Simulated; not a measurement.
# BSiH5F2 at 2 levels of theory: results, times and hardware

BSiH5F2 has 9 atoms, and is taken here as neutral and with spin multiplicity 1. A geometry optimisation at the PBE0-D4/6-31G* level (74 basis functions) finished in 44 s, on 2 threads of an Intel Xeon Platinum 8175M (Skylake). Every run below took under a minute.

Neighbour distances at the start include: B–Si 1.98 Å, B–F 1.33 Å, Si–H 1.49 to 1.50 Å, F–H 0.93 Å. No bond of normal length joins BSiH4F and HF, which come within 2.08 Å. Geometry optimisation, computed with an electronic-structure code. Settings: 6-31G* (74 functions). PBE0-D4 took 44 s on 2 threads of an Intel Xeon Platinum 8175M (Skylake). Result: energy −516.67048 hartree, dipole 1.65 D.

Neighbour distances at the start include: B–Si 1.99 Å, B–F 1.32 Å, Si–H 1.49 Å, F–H 0.91 Å. No bond of normal length joins BSiH4F and HF, which come within 2.04 Å. Geometry optimisation, computed with an electronic-structure code. Settings: def2-SVP (85 functions). HF took 39 s on 1 thread of an Arm Neoverse V1. Result: energy −515.15926 hartree, dipole 1.21 D.

The PBE0-D4/6-31G* run was launched with `dft run input.yaml --threads 2 --pin off --max-ram 3072MiB --backend cpu --events-out ev --progress --plain --runs-dir out`.

Each time is the wall time of a single run on a shared host, where other jobs can slow it. The program was a development build of December 2026, and later builds may differ in speed. Unless noted, its times include a search for a lower state from other starts. The results hold for the settings shown, and need not be converged.
